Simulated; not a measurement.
# The cost of calculations on WO4

WO4 has 5 atoms, and is taken here as neutral and with spin multiplicity 1. A run at the PBE0-D4/def2-TZVPD level (203 basis functions) needed 2.0 s, on 4 threads of an AMD EPYC 7B13 (Zen 3).

Neighbour distances: W–O 1.77 to 1.98 Å, O–O 1.48 Å. Single points, computed with an electronic-structure code. Settings: def2-TZVPD (203 functions); no search from other starts; core potential. Hardware for each run: 4 threads of an AMD EPYC 7B13 (Zen 3).

| Method | Energy (hartree) | HOMO–LUMO gap (eV) | Wall time | Notes |
| --- | --- | --- | --- | --- |
| PBE-D4 | −367.91482 | 0.52 | 1.5 s | started from an earlier run |
| r²SCAN-D4 | −368.04622 | 0.99 | 2.5 s | started from an earlier run |
| PBE0-D4 | −367.79929 | 2.97 | 2.0 s |  |

No ratio to PBE-D4 is drawn for r²SCAN-D4 or PBE0-D4, because of different settings or a start from an earlier run.

The PBE0-D4 run was launched with `dft run in.yaml --threads 4 --pin off --events-out ev --progress --plain --max-ram 4787MiB`.

Each time is the wall time of a single run on a host shared with other jobs, which makes it rough. The program was a development build of December 2026, and later builds may differ in speed. Results belong to these settings; their convergence is not shown here.
